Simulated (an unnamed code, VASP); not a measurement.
# In2GaP3 at 2 levels of theory: results, times and hardware

The system is an interface cell of composition In2GaP3. A run at the HSE06 level (6 atoms, 4×4×2 k mesh) finished in 13 s in the unnamed code, on 7 threads of an Arm Neoverse V2.

Cell: 6 atoms, edges of 4.156, 4.156 and 9.818 Å, angles of 90°, 90° and 120°. Single point with forces, populations and analysis of states, run with the unnamed code. Settings: plane waves to 420 eV with PAW; a 4×4×2 k mesh; no spin polarisation. HSE06 took 13 s on 7 threads of an Arm Neoverse V2. Result: gap 1.13 eV, largest force 0.050 eV/Å.

The cell is the same as above. Single point with forces and stress, run with VASP 6.6.1. Settings: plane waves to 400 eV with PAW (Ga_d, In_d, P); a 6×6×3 k mesh; no spin polarisation. PBEsol result: gap 0.45 eV, largest force 0.011 eV/Å.

The HSE06 run was launched with `dft run in.yaml --threads 7 --pin off --max-ram 13300MiB --runs-dir r --events-out ev --progress --plain`.

Times are wall-clock times, each measured once on a shared host, where other jobs can slow it. The unnamed code was a development build of December 2026, and later builds may differ in speed. Gaps lie between the cell's highest filled and lowest empty level on the k mesh. The results hold for the settings shown, and need not be converged.
